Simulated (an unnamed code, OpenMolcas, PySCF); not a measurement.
The cost of calculations on C4H11As

C4H11As (SMILES CC(C)(C)[AsH2]) has 16 atoms, and is taken here as neutral and with spin multiplicity 1. A run at the CCSD(T)/def2-SVP level (143 basis functions) finished in 17 s in the unnamed code, on 8 threads of an Arm Neoverse V1.

Neighbour distances: C–As 2.03 Å, C–C 1.53 to 1.54 Å, As–H 1.53 Å, C–H 1.10 to 1.11 Å. Single points, computed with the unnamed code. Settings: def2-SVP (143 functions). Hardware for each run: 8 threads of an Arm Neoverse V1.

Method     Energy (hartree)  Correlation energy (hartree)  Wall time  Notes
BLYP       −2394.44769       –                             0.99 s
PBE        −2393.95193       –                             0.99 s
r²SCAN     −2394.41676       –                             2.1 s
HF         −2391.67393       –                             0.48 s
CAM-B3LYP  −2394.54061       –                             1.4 s
PBE0-D4    −2394.06877       –                             1.1 s
ωB97M-V    −2394.28774       –                             4.8 s
B2PLYP     −2393.93929       –                             2.1 s      13 frozen orbitals
MP2        −2392.50568       −0.83172                      0.97 s     13 frozen orbitals
RPA@PBE    −2392.99301       −1.36481                      2.6 s      13 frozen orbitals
CCSD(T)    −2392.59694       −0.92298                      17 s       13 frozen orbitals

On like hardware and at like settings, ωB97M-V took about 2.3 times as long as r²SCAN, and B2PLYP about as long. No ratio to r²SCAN is drawn for MP2, RPA@PBE or CCSD(T), because of different settings or a very short run. MP2 gives 90 % of the correlation energy of CCSD(T).

Another geometry was used too. Neighbour distances: C–As 2.00 Å, C–C 1.52 Å, As–H 1.53 Å, C–H 1.09 to 1.10 Å. Single points, computed with PySCF 2.14.0. Settings: 6-31G* (110 functions). Hardware for each run: 1 thread of an Arm Neoverse V2.

Method   Energy (hartree)  Correlation energy (hartree)  HOMO–LUMO gap (eV)  Dipole (D)  Notes
PBE      −2394.04458       –                             5.67                1.35
r²SCAN   −2394.49540       –                             6.18                1.37
B3LYP    −2394.66500       –                             7.22                1.26
B2PLYP   −2394.01705       –                             –                   –           13 frozen orbitals
CCSD(T)  −2392.62475       −0.86316                      –                   –           13 frozen orbitals

The geometry is the same as just above. Single points, run with OpenMolcas 26.06. Settings: 6-31G* (110 functions). Each one ran with 1 thread of an Intel Xeon 6975P-C (Granite Rapids).

Method   Energy (hartree)  Correlation energy (hartree)  HOMO–LUMO gap (eV)  Dipole (D)  Notes
PBE      −2394.04457       –                             5.67                1.35        also forces
r²SCAN   −2394.49545       –                             6.18                1.37        also forces
HF       −2391.76159       –                             13.41               1.25        also forces
B3LYP    −2394.66500       –                             7.22                1.26        also forces
B2PLYP   −2394.01705       –                             –                   –           13 frozen orbitals
MP2      −2392.54665       −0.78506                      –                   –           13 frozen orbitals
CCSD(T)  −2392.62475       −0.86316                      –                   –           13 frozen orbitals; Cholesky decomposition

The CCSD(T)/def2-SVP run was launched with:
    dft run molecule.yaml --threads 8 --pin off --max-ram 17400MiB --events-out events.jsonl --progress --plain --runs-dir runs

Times are wall-clock times, each measured once on a host shared with other jobs, which makes it rough. The unnamed code was a development build of December 2026, and later builds may differ in speed. Unless noted, its times include a search for a lower state from other starts. Results belong to these settings; their convergence is not shown here.
